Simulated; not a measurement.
Timings for C4H6N2O8V: PBE, RPA@PBE and more

C4H6N2O8V has 21 atoms, and is taken here with a charge of −1 and with spin multiplicity 3, which need not be its ground state. A run at the RPA@PBE/def2-TZVP level (515 basis functions) finished in 7.5 s, on one NVIDIA H100 GPU and 2 threads of an AMD EPYC 7R13 (Zen 3), building on an earlier run.

Neighbour distances include: V–O 1.94 to 2.00 Å, V–N 2.19 Å, V–C 2.83 to 2.86 Å, C–O 1.22 to 1.33 Å. Single points, run with an electronic-structure code. Settings: unrestricted; no search from other starts. Each one ran with one NVIDIA H100 GPU and 2 threads of an AMD EPYC 7R13 (Zen 3).

Method     Basis                      Energy (hartree)  Correlation energy (hartree)  Wall time  Notes
PBE-D4     def2-TZVP (515 functions)  −1810.96417       –                             17 s       density fitting; started from an earlier run; also forces
r²SCAN-D4  def2-TZVP (515 functions)  −1811.64174       –                             11 s       density fitting; started from an earlier run
HF         6-31G (165 functions)      −1805.54341       –                             8.0 s
B3LYP-D4   6-31G (165 functions)      −1811.37927       –                             4.7 s
PBE0-D4    def2-TZVP (515 functions)  −1810.93979       –                             12 s       density fitting; started from an earlier run
PBE-QIDH   def2-TZVP (515 functions)  −1810.63683       –                             22 s       19 frozen orbitals; density fitting; started from an earlier run; also forces
MP2        def2-TZVP (515 functions)  −1809.61340       −3.24921                      8.0 s      19 frozen orbitals; started from an earlier run
RPA@PBE    def2-TZVP (515 functions)  −1811.06530       −5.00097                      7.5 s      19 frozen orbitals; started from an earlier run

No ratio to PBE-D4/def2-TZVP is drawn for the higher levels, because of different settings or a start from an earlier run.

The RPA@PBE/def2-TZVP run was launched with:
    dft run in.yaml --threads 2 --pin off --events-out ev --progress --plain --max-ram 32768MiB --backend cuda --devices 0, --max-vram 18GiB

Times are wall-clock times, each measured once on a shared host, where other jobs can slow it. Other jobs may have used the GPU too. The times of the program are those of a development build of December 2026. Results belong to these settings; their convergence is not shown here.
